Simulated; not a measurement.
Timings for C2H3NSe: LDA, CCSD(T) and more

C2H3NSe (SMILES C[Se]C#N) has 7 atoms, and is taken here as neutral and with spin multiplicity 1. A run at the CCSD(T)/def2-TZVPP level (183 basis functions) needed 67 s, on 2 threads of an Arm Neoverse V2. Every run below took under five minutes.

Neighbour distances: C–Se 1.83 to 1.95 Å, C–N 1.15 Å, C–H 1.09 Å. Single points, run with an electronic-structure code. Hardware for each run: 2 threads of an Arm Neoverse V2.

Method      Basis                       Energy (hartree)  Correlation energy (hartree)  HOMO–LUMO gap (eV)  Dipole (D)  Wall time  Notes
LDA         def2-TZVPP (183 functions)  −2529.75208       –                             4.21                –           1.1 s
BLYP-D4     def2-TZVPP (183 functions)  −2534.35514       –                             4.21                –           1.8 s
B97M-V      def2-TZVPP (183 functions)  −2533.90138       –                             4.83                –           8.5 s
r²SCAN-D4   def2-TZVPP (183 functions)  −2534.25808       –                             4.72                4.38        4.5 s      also forces
HSE06-D4    def2-TZVPP (183 functions)  −2533.90143       –                             5.58                –           2.8 s
PBE0-D4     def2-TZVPP (183 functions)  −2533.90574       –                             6.35                –           2.5 s
r²SCAN0-D4  def2-TZVPP (183 functions)  −2534.22966       –                             6.65                –           4.5 s
PBE-QIDH    def2-TZVPP (183 functions)  −2533.56418       –                             –                   –           4.7 s      12 frozen orbitals
MP2         def2-QZVPP (350 functions)  −2532.97820       −1.12007                      –                   –           17 s       12 frozen orbitals
RPA@PBE     def2-TZVPP (183 functions)  −2532.97468       −1.21811                      –                   –           4.0 s      12 frozen orbitals
CCSD(T)     def2-TZVPP (183 functions)  −2532.64161       −0.83641                      –                   –           67 s       12 frozen orbitals

At the same numerical settings on the same kind of machine, PBE-QIDH/def2-TZVPP took about 4.5 times as long as LDA/def2-TZVPP, RPA@PBE/def2-TZVPP about 3.8 times and CCSD(T)/def2-TZVPP about 64 times. No ratio to LDA/def2-TZVPP is drawn for r²SCAN-D4/def2-TZVPP or MP2/def2-QZVPP, since the runs differ in settings.

The CCSD(T)/def2-TZVPP run was launched with:
    dft run in.yaml --threads 2 --pin off --events-out ev --progress --plain --max-ram 4352MiB

Each time is the wall time of a single run on a shared host, where other jobs can slow it. The program was a development build of December 2026, and later builds may differ in speed. Unless noted, its times include a search for a lower state from other starts. The results hold for the settings shown, and need not be converged.
